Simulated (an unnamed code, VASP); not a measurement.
# What PBE and HSE06 cost for RbSrBr3

The system is a crystal of composition RbSrBr3. A run at the HSE06 level (5 atoms, 2×2×2 k mesh) needed 10 s in the unnamed code, on 4 threads of an Arm Neoverse V1.

Cell: 5 atoms, space group Pm-3m, edges of 5.946 Å, angles of 90°, 42.05 Å³ per atom. Single points with forces and stress, run with the unnamed code. Settings: no spin polarisation.

| Method | Basis | k mesh | Gap (eV) | Pressure (GPa) | Wall time | Hardware | Notes |
| --- | --- | --- | --- | --- | --- | --- | --- |
| PBE | PAW, 420 eV | 4×4×4 | 3.92 | 0.5 | 1.9 s | 2 threads, Arm Neoverse V2 | also bands on a path |
| r²SCAN | PAW, 500 eV | 4×4×4 | 4.60 | 0.0 | 3.0 s | 4 threads, Arm Neoverse V1 |  |
| HSE06 | PAW, 420 eV | 2×2×2 | 5.04 | 0.4 | 10 s | 4 threads, Arm Neoverse V1 |  |

No ratio to PBE is drawn for r²SCAN or HSE06, since the runs differ in hardware and settings.

Starting cell: 5 atoms, space group Pm-3m, edges of 5.884 Å, angles of 90°, 40.74 Å³ per atom. Relaxation of cell and atoms, computed with VASP 6.6.1. Settings: plane waves to 600 eV with PAW (Br, Rb_sv, Sr_sv); a 4×4×4 k mesh; no spin polarisation. r²SCAN+rVV10 result: relaxed volume 41.24 Å³/atom, gap 4.51 eV.

The HSE06 run was launched with `dft run input.yaml --threads 4 --pin off --max-ram 4608MiB --backend cpu --events-out ev --progress --plain --runs-dir out`.

Times are wall-clock times, each measured once on a shared host, where other jobs can slow it. The times of the unnamed code are those of a development build of December 2026. Gaps are read on the k mesh, which can miss the band edges. The results hold for the settings shown, and need not be converged.
